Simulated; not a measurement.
# The cost of calculations on SiP7

The system is a crystal of composition SiP7. A run at the r²SCAN level (16 atoms, 6×6×4 k mesh) needed 80 s, on 1 thread of an Intel Xeon at 2.7 GHz. Every run below took under five minutes.

Cell: 16 atoms, space group P-3m1, edges of 6.716, 6.716 and 8.924 Å, angles of 90°, 90° and 120°, 21.78 Å³ per atom. Single points with forces and stress, computed with an electronic-structure code. Settings: a 6×6×4 k mesh; no spin polarisation. Each run used 1 thread of an Intel Xeon at 2.7 GHz.
- PBE (plane waves to 420 eV with PAW): 34 s; no gap, pressure 0.0 GPa, largest force 0.015 eV/Å
- r²SCAN (plane waves to 500 eV with PAW): 80 s; no gap, pressure −1.2 GPa, largest force 0.314 eV/Å

No ratio is drawn from the two times, since the runs differ in settings.

The r²SCAN run was launched with `dft run input.yaml --threads 1 --pin off --max-ram 2560MiB --backend cpu --events-out ev --progress --plain --runs-dir out`.

Each time is the wall time of a single run on a host shared with other jobs, which makes it rough. The times of the program are those of a development build of December 2026. Results belong to these settings; their convergence is not shown here.
